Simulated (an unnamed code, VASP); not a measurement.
# BeZn34O36: results and run times by method

The system is a supercell of composition BeZn34O36 with a charge of −2 per cell. A run at the HSE06 level (71 atoms, 1×1×1 k mesh) took 1.8 min in the unnamed code, on 8 threads of an Intel Xeon Platinum 8259CL (Cascade Lake).

Cell: 71 atoms, edges of 9.840, 9.840 and 10.588 Å, angles of 90°, 90° and 120°, 12.50 Å³ per atom. Single points with forces, computed with the unnamed code. Settings: no spin polarisation. Hardware for each run: 8 threads of an Intel Xeon Platinum 8259CL (Cascade Lake).

| Method | Basis | k mesh | Gap (eV) | Largest force (eV/Å) | Wall time |
| --- | --- | --- | --- | --- | --- |
| PBE | PAW (an earlier set), 420 eV | 1×1×1 shifted | 1.93 | 0.102 | 12 s |
| r²SCAN | PAW (an earlier set), 500 eV | 1×1×1 | 0.92 | 0.237 | 13 s |
| HSE06 | PAW (an earlier set), 420 eV | 1×1×1 | 2.16 | 0.271 | 1.8 min |

No ratio to PBE is drawn for r²SCAN or HSE06, since the runs differ in settings.

Cell: 71 atoms, edges of 9.840, 9.840 and 10.588 Å, angles of 90°, 90° and 120°, 12.50 Å³ per atom. Its atoms' positions may differ from those above. Single point with forces, stress and fields on a grid, computed with VASP 6.6.1. Settings: plane waves to 580 eV with PAW (Be, O, Zn); a 1×1×1 k mesh; no spin polarisation; r²SCAN on one NVIDIA H100 GPU and 1 MPI rank on an AMD EPYC 7R13 (Zen 3). Result: largest force 0.211 eV/Å.

The HSE06 run was launched with `dft run input.yaml --threads 8 --pin off --max-ram 19783MiB --backend cpu --events-out ev --progress --plain --runs-dir out`.

Times are wall-clock times, each measured once on a shared host, where other jobs can slow it. The times of the unnamed code are those of a development build of December 2026. Gaps lie between the cell's highest filled and lowest empty level on the k mesh. The 1×1×1 mesh is coarse, and a denser one would cost more. Results belong to these settings; their convergence is not shown here.
